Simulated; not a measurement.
How long does PBE0 take for C2H3CuF3N?

C2H3CuF3N has 10 atoms, and is taken here as neutral and with spin multiplicity 1. A run at the PBE0-D4/def2-TZVPD level (306 basis functions) needed 40 s, on 4 threads of an Arm Neoverse V2. Every run below took under a minute.

Neighbour distances: Cu–F 1.85 Å, C–N 1.17 Å, C–C 1.45 Å, C–H 1.11 Å. No bond of normal length joins CuF3 and C2H3N, which come within 2.22 Å. Single points, run with an electronic-structure code. Settings: def2-TZVPD (306 functions); no search from other starts. Hardware for each run: 4 threads of an Arm Neoverse V2.

Method   Energy (hartree)  HOMO–LUMO gap (eV)  Wall time  Notes
PBE-D4   −2072.25157       –                   12 s       started from an earlier run
PBE0-D4  −2072.19572       0.79                40 s

No ratio is drawn from the two times, since the runs differ in settings.

The PBE0-D4 run was launched with:
    dft run in.yaml --threads 4 --pin off --events-out ev --progress --plain --max-ram 4787MiB

Times are wall-clock times, each measured once on a shared host, where other jobs can slow it. The program was a development build of December 2026, and later builds may differ in speed. The results hold for the settings shown, and need not be converged.
